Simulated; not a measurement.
What LDA and PBE0 cost for C12H6Cu2F12N2O8

C12H6Cu2F12N2O8 has 42 atoms, and is taken here as neutral and with spin multiplicity 3, which need not be its ground state. A run at the PBE0-D4/def2-SVP level (568 basis functions) needed 14 s, on one NVIDIA H100 GPU and 2 threads of an AMD EPYC 7R13 (Zen 3), building on an earlier run. Every run below took under a minute.

Neighbour distances include: Cu–Cu 2.65 Å, Cu–O 2.00 to 2.04 Å, Cu–N 2.18 Å, C–F 1.34 to 1.35 Å. Single points, run with an electronic-structure code. Settings: unrestricted; no search from other starts. Each run used one NVIDIA H100 GPU and 2 threads of an AMD EPYC 7R13 (Zen 3).

Method      Basis                     Energy (hartree)  Dipole (D)  Wall time  Notes
LDA         def2-SVP (568 functions)  −5627.04887       –           8.0 s      density fitting; started from an earlier run
revPBE-D4   def2-SVP (568 functions)  −5648.54560       –           11 s       density fitting; started from an earlier run
r²SCAN-D4   def2-SVP (568 functions)  −5648.26227       –           13 s       density fitting; started from an earlier run
HF          STO-3G (212 functions)    −5568.08078       –           14 s
PBE0-D4     def2-SVP (568 functions)  −5646.48247       5.30        14 s       density fitting; started from an earlier run; also forces
r²SCANh-D4  def2-SVP (568 functions)  −5648.07040       –           19 s       density fitting; started from an earlier run

No ratio to LDA/def2-SVP is drawn for r²SCAN-D4/def2-SVP, PBE0-D4/def2-SVP or r²SCANh-D4/def2-SVP, because of different settings or a start from an earlier run. ⟨S²⟩ of the unrestricted determinant reaches 3.93, against 2.00 for a pure spin state.

The PBE0-D4/def2-SVP run was launched with:
    dft run in.yaml --threads 2 --pin off --events-out ev --progress --plain --max-ram 32768MiB --backend cuda --devices 0, --max-vram 18GiB

Each time is the wall time of a single run on a host shared with other jobs, which makes it rough. Other jobs may have used the GPU too. The times of the program are those of a development build of December 2026. Results belong to these settings; their convergence is not shown here.
